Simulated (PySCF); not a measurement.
# C3F2O3 at 2 levels of theory: results, times and hardware

C3F2O3 (SMILES O=c1oc(F)c(F)o1) has 8 atoms, and is taken here as neutral and with spin multiplicity 1. An NMR calculation at the PBE0/pcSseg-1 level (136 basis functions) took 7.8 s in PySCF, on 1 thread of an Intel Xeon 6975P-C (Granite Rapids). Every run below took under a minute.

Neighbour distances: C–F 1.29 to 1.32 Å, C–O 1.15 to 1.41 Å, C–C 1.35 Å. TDDFT calculation with polarisability, run with PySCF 2.14.0 (with in-house routines). Settings: def2-SVPD (175 functions); density fitting. CAM-B3LYP (5 singlets and 2 triplets) took 15 s on 1 thread of an Intel Xeon 6975P-C (Granite Rapids). Result: lowest singlet excitation 5.60 eV, HOMO–LUMO gap 9.04 eV.

The geometry is the same as above. NMR calculation with field gradients, computed with PySCF 2.14.0 (with in-house routines). Settings: pcSseg-1 (136 functions); density fitting. PBE0 took 7.8 s on 1 thread of an Intel Xeon 6975P-C (Granite Rapids). Result: mean C shielding 43.1 ppm, HOMO–LUMO gap 7.12 eV.

Each time is the wall time of a single run on a host shared with other jobs, which makes it rough. The results hold for the settings shown, and need not be converged.
